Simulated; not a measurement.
# Timings for CH8N2Si2: BLYP, CCSD(T) and more

CH8N2Si2 (SMILES N[SiH2]N1C[SiH2]1) has 13 atoms, and is taken here as neutral and with spin multiplicity 1. A run at the CCSD(T)/def2-TZVPP level (289 basis functions) took 4.1 min, on 4 threads of an Arm Neoverse V1. Every run below took under five minutes.

Neighbour distances include: Si–N 1.70 to 1.71 Å, Si–C 1.83 Å, C–N 1.49 Å, Si–H 1.48 to 1.49 Å. Single points, computed with an electronic-structure code. Each one ran with 4 threads of an Arm Neoverse V1.

| Method | Basis | Energy (hartree) | Correlation energy (hartree) | HOMO–LUMO gap (eV) | Dipole (D) | Wall time | Notes |
| --- | --- | --- | --- | --- | --- | --- | --- |
| BLYP-D4 | def2-TZVPP (289 functions) | −731.46547 | – | 4.60 | – | 2.6 s |  |
| revPBE-D4 | def2-TZVPP (289 functions) | −731.37156 | – | 4.66 | – | 2.7 s |  |
| B97M-V | def2-TZVPP (289 functions) | −731.34932 | – | 5.15 | – | 12 s |  |
| r²SCAN-D4 | def2-TZVPP (289 functions) | −731.37652 | – | 5.18 | 1.42 | 6.5 s | also forces |
| HF | pcseg-2 (270 functions) | −729.38820 | – | – | – | 15 s |  |
| HSE06-D4 | def2-TZVPP (289 functions) | −731.07646 | – | 5.98 | – | 4.5 s |  |
| PBE0-D4 | def2-TZVPP (289 functions) | −731.09858 | – | 6.75 | – | 3.9 s |  |
| r²SCANh-D4 | def2-TZVPP (289 functions) | −731.36635 | – | 5.96 | – | 7.0 s |  |
| PBE-QIDH | def2-TZVPP (289 functions) | −730.90135 | – | – | – | 7.5 s | 13 frozen orbitals |
| MP2 | def2-QZVPP (551 functions) | −730.31961 | −0.89307 | – | – | 32 s | 13 frozen orbitals |
| RPA@PBE | def2-TZVPP (289 functions) | −730.74786 | −1.41179 | – | – | 7.0 s | 13 frozen orbitals |
| CCSD(T) | def2-TZVPP (289 functions) | −730.31872 | −0.91856 | – | – | 4.1 min | 13 frozen orbitals |

At the same numerical settings on the same kind of machine, PBE-QIDH/def2-TZVPP took about 2.9 times as long as BLYP-D4/def2-TZVPP, RPA@PBE/def2-TZVPP about 2.7 times and CCSD(T)/def2-TZVPP about 95 times. No ratio to BLYP-D4/def2-TZVPP is drawn for r²SCAN-D4/def2-TZVPP or MP2/def2-QZVPP, since the runs differ in settings.

The CCSD(T)/def2-TZVPP run was launched with `dft run in.yaml --threads 4 --pin off --events-out ev --progress --plain --max-ram 10444MiB`.

Times are wall-clock times, each measured once on a shared host, where other jobs can slow it. The times of the program are those of a development build of December 2026. Unless noted, its times include a search for a lower state from other starts. Results belong to these settings; their convergence is not shown here.
